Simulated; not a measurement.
# How long does RPA@PBE take for C18H22?

C18H22 has 40 atoms, and is taken here as neutral and with spin multiplicity 1. A run at the RPA@PBE/def2-TZVP level (690 basis functions) finished in 9.1 s, on one NVIDIA H100 GPU and 2 threads of an AMD EPYC 7R13 (Zen 3), building on an earlier run.

Neighbour distances: C–C 1.40 to 1.55 Å, C–H 1.10 to 1.11 Å. Single points, run with an electronic-structure code. Settings: def2-TZVP (690 functions); no search from other starts; started from an earlier run. Hardware for each run: one NVIDIA H100 GPU and 2 threads of an AMD EPYC 7R13 (Zen 3).

| Method | Energy (hartree) | Correlation energy (hartree) | HOMO–LUMO gap (eV) | Dipole (D) | Wall time | Notes |
| --- | --- | --- | --- | --- | --- | --- |
| PBE-D4 | −698.52088 | – | 4.62 | 0.34 | 4.9 s | density fitting; also forces |
| r²SCAN-D4 | −699.01315 | – | 4.94 | – | 6.0 s | density fitting |
| PBE0-D4 | −698.60586 | – | 6.46 | – | 3.8 s | density fitting |
| MP2 | −697.56862 | −2.89577 | – | – | 6.0 s | 18 frozen orbitals |
| RPA@PBE | −699.15262 | −4.63541 | – | – | 9.1 s | 18 frozen orbitals |

No ratio to PBE-D4 is drawn for the higher levels, since the runs differ in settings.

The RPA@PBE run was launched with `dft run in.yaml --threads 2 --pin off --events-out ev --progress --plain --max-ram 20480MiB --backend cuda --devices 0, --max-vram 18GiB`.

Each time is the wall time of a single run on a shared host, where other jobs can slow it. Other jobs may have used the GPU too. The program was a development build of December 2026, and later builds may differ in speed. Results belong to these settings; their convergence is not shown here.
